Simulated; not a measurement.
# C3H9O3P: results and run times by method

C3H9O3P has 16 atoms, and is taken here as neutral and with spin multiplicity 1. A run at the CCSD(T)/def2-TZVPP level took 3.2 min, on 8 threads of an AMD EPYC 9R45 (Zen 5). Every run below took under five minutes.

Neighbour distances: P–O 1.60 to 1.68 Å, C–C 1.40 to 1.48 Å, O–H 0.96 to 0.97 Å, C–H 1.09 to 1.29 Å. No bond of normal length joins PH2O3 and C3H7, which come within 1.37 Å. The geometry comes from a search for a transition state. Single points, computed with an electronic-structure code. Settings: def2-TZVPP. Hardware for each run: 8 threads of an AMD EPYC 9R45 (Zen 5).

| Method | Energy (hartree) | Dipole (D) | Wall time | Notes |
| --- | --- | --- | --- | --- |
| PBE-D4 | −686.36805 | 3.63 | 1.3 s | also forces |
| r²SCAN-D4 | −686.70513 | 3.92 | 1.9 s | also forces |
| B3LYP-D4 | −686.95305 | 3.97 | 2.3 s | also forces |
| PBE0-D4 | −686.39856 | 4.07 | 2.2 s | also forces |
| ωB97M-V | −686.75453 | 4.24 | 4.3 s | also forces |
| PBE-QIDH | −686.25104 | – | 3.0 s |  |
| MP2 | −685.69707 | – | 2.1 s |  |
| CCSD(T) | −685.79893 | – | 3.2 min |  |

On like hardware and at like settings, r²SCAN-D4 took about 1.4 times as long as PBE-D4, and ωB97M-V about 3.3 times. No ratio to PBE-D4 is drawn for PBE-QIDH, MP2 or CCSD(T), since the runs differ in settings.

The CCSD(T) run was launched with `dft run input.yaml --threads 8 --pin off --max-ram 24576MiB --backend cpu --events-out ev --progress --plain --runs-dir out`.

Each time is the wall time of a single run on a shared host, where other jobs can slow it. The program was a development build of December 2026, and later builds may differ in speed. Unless noted, its times include a search for a lower state from other starts. Results belong to these settings; their convergence is not shown here.
